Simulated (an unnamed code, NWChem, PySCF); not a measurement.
# CH3Cl3Sn at 15 levels of theory: results, times and hardware

CH3Cl3Sn (SMILES [CH3][Sn]([Cl])([Cl])[Cl]) has 8 atoms, and is taken here as neutral and with spin multiplicity 1. A run at the CCSD(T)/def2-TZVPP level (249 basis functions) finished in 2.4 min in the unnamed code, on 4 threads of an Intel Xeon Platinum 8488C (Sapphire Rapids).

Neighbour distances: Sn–Cl 2.31 Å, Sn–C 2.11 Å, C–H 1.09 Å. Single points, computed with the unnamed code. Settings: core potential. Each run used 4 threads of an Intel Xeon Platinum 8488C (Sapphire Rapids).

| Method | Basis | Energy (hartree) | Correlation energy (hartree) | HOMO–LUMO gap (eV) | Dipole (D) | Wall time | Notes |
| --- | --- | --- | --- | --- | --- | --- | --- |
| LDA | def2-TZVPP (249 functions) | −1629.84252 | – | 4.67 | – | 1.6 s |  |
| revPBE-D4 | def2-TZVPP (249 functions) | −1634.81921 | – | 4.88 | – | 1.9 s |  |
| B97M-V | def2-TZVPP (249 functions) | −1634.67094 | – | 5.58 | – | 7.0 s |  |
| r²SCAN-D4 | def2-TZVPP (249 functions) | −1634.99223 | – | 5.40 | 3.41 | 4.1 s | also forces |
| HF | def2-TZVPP (249 functions) | −1631.67749 | – | – | – | 1.4 s | density fitting |
| HSE06-D4 | def2-TZVPP (249 functions) | −1634.50618 | – | 6.31 | – | 3.7 s |  |
| PBE0-D4 | def2-TZVPP (249 functions) | −1634.53356 | – | 7.08 | – | 3.7 s |  |
| ωB97X-V | def2-TZVPP (249 functions) | −1634.78898 | – | 11.55 | – | 8.0 s |  |
| B2PLYP | def2-TZVPP (249 functions) | −1634.38521 | – | – | – | 7.0 s | 20 frozen orbitals |
| MP2 | def2-QZVPP (439 functions) | −1633.06252 | −1.34169 | – | – | 16 s | 20 frozen orbitals |
| RPA@PBE | def2-TZVPP (249 functions) | −1633.26994 | −1.65998 | – | – | 6.5 s | 20 frozen orbitals |
| CCSD(T) | def2-TZVPP (249 functions) | −1632.82743 | −1.14977 | – | – | 2.4 min | 20 frozen orbitals |

With matching settings and hardware, B2PLYP/def2-TZVPP took about 4.4 times as long as LDA/def2-TZVPP, RPA@PBE/def2-TZVPP about 4.1 times and CCSD(T)/def2-TZVPP about 90 times. No ratio to LDA/def2-TZVPP is drawn for r²SCAN-D4/def2-TZVPP or MP2/def2-QZVPP, since the runs differ in settings.

Neighbour distances: Sn–Cl 2.31 Å, Sn–C 2.11 Å, C–H 1.09 Å. The geometry need not be a minimum. Single points, run with the unnamed code. Settings: core potential.

| Method | Basis | Energy (hartree) | Correlation energy (hartree) | Wall time | Hardware | Notes |
| --- | --- | --- | --- | --- | --- | --- |
| PBE-D4 | def2-TZVPP (249 functions) | −1634.40553 | – | 1.8 s | 4 threads, AMD EPYC 7R13 (Zen 3) |  |
| MP2 | def2-QZVPP (439 functions) | −1633.06252 | −1.34169 | 7.5 s | 1 × NVIDIA H100 + 4 threads, AMD EPYC 7R13 (Zen 3) | 20 frozen orbitals |
| CCSD(T) | def2-TZVPP (249 functions) | −1632.82743 | −1.14976 | 11 s | 1 × NVIDIA H100 + 4 threads, AMD EPYC 7R13 (Zen 3) | 20 frozen orbitals |

No ratio to PBE-D4/def2-TZVPP is drawn for MP2/def2-QZVPP or CCSD(T)/def2-TZVPP, since the runs differ in hardware or settings.

Neighbour distances: Sn–Cl 2.31 Å, Sn–C 2.11 Å, C–H 1.09 Å. Single points, computed with PySCF 2.14.0. Settings: density fitting; core potential. Each one ran with 2 threads of an Intel Xeon Platinum 8259CL (Cascade Lake).

| Method | Basis | Energy (hartree) | Correlation energy (hartree) | HOMO–LUMO gap (eV) | Dipole (D) | Notes |
| --- | --- | --- | --- | --- | --- | --- |
| PBE-D4 | def2-TZVPP (249 functions) | −1634.40560 | – | 4.83 | 3.29 |  |
| r²SCAN-D4 | def2-TZVPP (249 functions) | −1634.99246 | – | 5.40 | 3.40 |  |
| PBE0-D4 | def2-TZVPP (249 functions) | −1634.53360 | – | 7.08 | 3.38 |  |
| B2PLYP | def2-TZVPP (249 functions) | −1634.38515 | – | – | – | 20 frozen orbitals |
| MP2 | def2-TZVPP (249 functions) | −1632.73412 | −1.05662 | – | – | 20 frozen orbitals |
| CCSD(T) | def2-SVP (109 functions) | −1631.85855 | −0.71367 | – | – | 20 frozen orbitals |

Neighbour distances: Sn–Cl 2.31 Å, Sn–C 2.11 Å, C–H 1.09 Å. Single points with forces, run with NWChem 7.3.0. Settings: def2-SVP (109 functions); core potential. Each run used 1 thread of an Intel Xeon Platinum 8175M (Skylake).

| Method | Energy (hartree) | Correlation energy (hartree) | HOMO–LUMO gap (eV) | Dipole (D) | Notes |
| --- | --- | --- | --- | --- | --- |
| PBE | −1633.85255 | – | 4.80 | 3.29 |  |
| HF | −1631.14505 | – | – | – |  |
| B3LYP | −1634.59302 | – | 6.59 | 3.34 |  |
| MP2 | −1631.78639 | −0.64134 | – | – | 20 frozen orbitals |

The CCSD(T)/def2-TZVPP (CPU) run was launched with `dft run in.yaml --threads 4 --pin off --events-out ev --progress --plain --max-ram 10444MiB`.

Times are wall-clock times, each measured once on a shared host, where other jobs can slow it. Other jobs may have used the GPU too. The times of the unnamed code are those of a development build of December 2026. Unless noted, its times include a search for a lower state from other starts. Results belong to these settings; their convergence is not shown here.
